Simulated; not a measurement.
# Cu2ZnSiSe4: results and run times by method

The system is a crystal of composition Cu2ZnSiSe4. A run at the HSE06 level (8 atoms, 4×4×4 k mesh) finished in 4.2 min, on 4 threads of an Intel Xeon Platinum 8259CL (Cascade Lake).

Cell: 8 atoms, space group I-4, edges of 6.735 Å, angles of 131.2°, 131.2° and 71.4°, 21.13 Å³ per atom. Single points with forces, stress and bands on a path, run with an electronic-structure code. Settings: no spin polarisation. Each run used 4 threads of an Intel Xeon Platinum 8259CL (Cascade Lake).

| Method | Basis | k mesh | Gap (eV) | Pressure (GPa) | Largest force (eV/Å) | Wall time |
| --- | --- | --- | --- | --- | --- | --- |
| PBE | PAW, 420 eV | 6×6×6 | 0.71 | 2.3 | 0.136 | 20 s |
| r²SCAN | PAW, 500 eV | 6×6×6 | 1.12 | 0.0 | 0.005 | 27 s |
| HSE06 | PAW, 420 eV | 4×4×4 | 1.93 | 1.0 | 0.283 | 4.2 min |
| PBE0 | PAW, 420 eV | 4×4×4 | 2.57 | 0.8 | 0.294 | 4.1 min |

No ratio to PBE is drawn for r²SCAN, HSE06 or PBE0, since the runs differ in settings.

Starting cell: 8 atoms, space group I-4, edges of 6.812 Å, angles of 131.3°, 131.3° and 71.3°, 21.82 Å³ per atom. Relaxation of cell and atoms, computed with an electronic-structure code. Further output: fields on a grid. Settings: plane waves to 500 eV with PAW; a 6×6×6 k mesh; no spin polarisation. r²SCAN took 97 s on 4 threads of an Intel Xeon Platinum 8259CL (Cascade Lake). Result: relaxed volume 21.13 Å³/atom, gap 1.12 eV.

The HSE06 run was launched with `dft run input.yaml --threads 4 --pin off --max-ram 5529MiB --backend cpu --events-out ev --progress --plain --runs-dir out`.

Each time is the wall time of a single run on a host shared with other jobs, which makes it rough. The program was a development build of December 2026, and later builds may differ in speed. Gaps are read on the k mesh, which can miss the band edges. Results belong to these settings; their convergence is not shown here.
